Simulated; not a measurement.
# Timings for GeH4O: r²SCAN, PBE0 and more

GeH4O has 6 atoms, and is taken here as neutral and with spin multiplicity 1. A geometry optimisation at the PBE0-D4/def2-mTZVP level (72 basis functions) took 17 s, on 1 thread of an Intel Xeon at 2.6 GHz (Ice Lake). Every run below took under a minute.

Neighbour distances: Ge–H 1.65 Å, O–H 0.96 Å. No bond of normal length joins GeH2 and H2O, which come within 2.33 Å. Single points, run with an electronic-structure code. Hardware for each run: 2 threads of an Arm Neoverse V1.

| Method | Basis | Energy (hartree) | Wall time | Notes |
| --- | --- | --- | --- | --- |
| r²SCAN-D4 | def2-SVP (66 functions) | −2154.21832 | 0.99 s | no search from other starts |
| HF | STO-3G (27 functions) | −2127.80411 | 0.10 s |  |

No cost ratio is given, since the runs differ in settings.

Neighbour distances at the start: Ge–H 1.59 to 1.60 Å, O–H 0.97 to 0.98 Å. No bond of normal length joins GeH2 and H2O, which come within 2.76 Å. Geometry optimisation, computed with an electronic-structure code. Settings: def2-mTZVP (72 functions). PBE0-D4 took 17 s on 1 thread of an Intel Xeon at 2.6 GHz (Ice Lake). Result: energy −2154.27003 hartree, dipole 3.54 D.

The PBE0-D4/def2-mTZVP run was launched with `dft run input.yaml --threads 1 --pin off --max-ram 2048MiB --backend cpu --events-out ev --progress --plain --runs-dir out`.

Each time is the wall time of a single run on a shared host, where other jobs can slow it. The program was a development build of December 2026, and later builds may differ in speed. Unless noted, its times include a search for a lower state from other starts. The results hold for the settings shown, and need not be converged.
